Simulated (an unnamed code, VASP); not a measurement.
# How long does r²SCAN take for Ga3AlN4?

The system is a crystal of composition Ga3AlN4. A run at the r²SCAN level (8 atoms, 6×6×6 k mesh) took 4.5 s in the unnamed code, on 2 threads of an Arm Neoverse V2.

Cell: 8 atoms, space group Pm-3m, edges of 4.177 Å, angles of 90°, 9.11 Å³ per atom. Single points with forces and stress, run with the unnamed code. Settings: a 6×6×6 k mesh; no spin polarisation. Hardware for each run: 2 threads of an Arm Neoverse V2.

| Method | Basis | Gap (eV) | Pressure (GPa) | Wall time | Notes |
| --- | --- | --- | --- | --- | --- |
| PBE | PAW, 420 eV | 0.94 | 7.8 | 2.3 s | also bands on a path |
| r²SCAN | PAW, 500 eV | 1.48 | 0.0 | 4.5 s |  |

No ratio is drawn from the two times, since the runs differ in settings.

Starting cell: 8 atoms, space group Pm-3m, edges of 4.180 Å, angles of 90°, 9.13 Å³ per atom. Relaxation of cell and atoms, run with VASP 6.6.1. Settings: plane waves to 660 eV with PAW (Al, Ga_d, N); a 6×6×6 k mesh; no spin polarisation; r²SCAN+rVV10 with 1 MPI rank on an AMD EPYC (Zen 5). Result: relaxed volume 9.09 Å³/atom, gap 1.47 eV.

r²SCAN+rVV10 includes a first relaxation with PBE.

The r²SCAN run was launched with `dft run input.yaml --threads 2 --pin off --max-ram 3686MiB --backend cpu --events-out ev --progress --plain --runs-dir out`.

Times are wall-clock times, each measured once on a shared host, where other jobs can slow it. The times of the unnamed code are those of a development build of December 2026. Gaps are read on the k mesh, which can miss the band edges. The results hold for the settings shown, and need not be converged.
